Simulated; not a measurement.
# The cost of calculations on C7H7FO

C7H7FO (SMILES C#CC(C(C)=O)=C(C)F) has 16 atoms, and is taken here as neutral and with spin multiplicity 1. A run at the CCSD(T)/def2-SVP level (161 basis functions) finished in 2.6 min, on 2 threads of an Arm Neoverse V1.

Neighbour distances: C–F 1.32 Å, C–O 1.21 Å, C–C 1.21 to 1.51 Å, C–H 1.07 to 1.10 Å. Single points, computed with an electronic-structure code. Hardware for each run: 2 threads of an Arm Neoverse V1.
- MP2 (def2-TZVPP, 377 functions; 9 frozen orbitals): 33 s; energy −445.12789 hartree, correlation energy −1.58619 hartree
- CCSD(T) (def2-SVP, 161 functions; 9 frozen orbitals): 2.6 min; energy −444.41198 hartree, correlation energy −1.38408 hartree

No cost ratio is given, since the runs differ in settings.

Another geometry was used too. Neighbour distances: C–F 1.35 Å, C–O 1.21 Å, C–C 1.20 to 1.50 Å, C–H 1.05 to 1.09 Å. Single point, computed with an electronic-structure code. Settings: def2-SVP (161 functions); no search from other starts. r²SCAN-D4 took 4.8 s on 2 threads of an Arm Neoverse V1. Result: energy −445.36056 hartree, HOMO–LUMO gap 3.68 eV.

The CCSD(T)/def2-SVP run was launched with `dft run input.yaml --threads 2 --pin off --max-ram 5220MiB --events-out events.jsonl --progress --plain --runs-dir runs`.

Times are wall-clock times, each measured once on a shared host, where other jobs can slow it. The program was a development build of December 2026, and later builds may differ in speed. Unless noted, its times include a search for a lower state from other starts. The results hold for the settings shown, and need not be converged.
